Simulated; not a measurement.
# How long does CCSD(T) take for C4H6O3?

C4H6O3 (SMILES CC(C=O)OC=O) has 13 atoms, and is taken here as neutral and with spin multiplicity 1. A run at the CCSD(T)/def2-SVP level (128 basis functions) needed 24 s, on 4 threads of an Arm Neoverse V1. Every run below took under a minute.

Neighbour distances: C–O 1.20 to 1.43 Å, C–C 1.52 Å, C–H 1.10 to 1.12 Å. Single points, computed with an electronic-structure code. Hardware for each run: 4 threads of an Arm Neoverse V1.

| Method | Basis | Energy (hartree) | Correlation energy (hartree) | Wall time | Notes |
| --- | --- | --- | --- | --- | --- |
| MP2 | def2-TZVPP (301 functions) | −381.04633 | −1.34304 | 7.5 s | 7 frozen orbitals |
| CCSD(T) | def2-SVP (128 functions) | −380.41525 | −1.15928 | 24 s | 7 frozen orbitals |

No cost ratio is given, since the runs differ in settings.

Another geometry was used too. Neighbour distances: C–O 1.19 to 1.43 Å, C–C 1.52 Å, C–H 1.09 to 1.11 Å. Single point, run with an electronic-structure code. Settings: def2-SVP (128 functions); no search from other starts. r²SCAN-D4 took 1.8 s on 4 threads of an Arm Neoverse V1. Result: energy −381.20811 hartree.

The CCSD(T)/def2-SVP run was launched with `dft run input.yaml --threads 4 --pin off --max-ram 8700MiB --events-out events.jsonl --progress --plain --runs-dir runs`.

Each time is the wall time of a single run on a host shared with other jobs, which makes it rough. The program was a development build of December 2026, and later builds may differ in speed. Unless noted, its times include a search for a lower state from other starts. The results hold for the settings shown, and need not be converged.
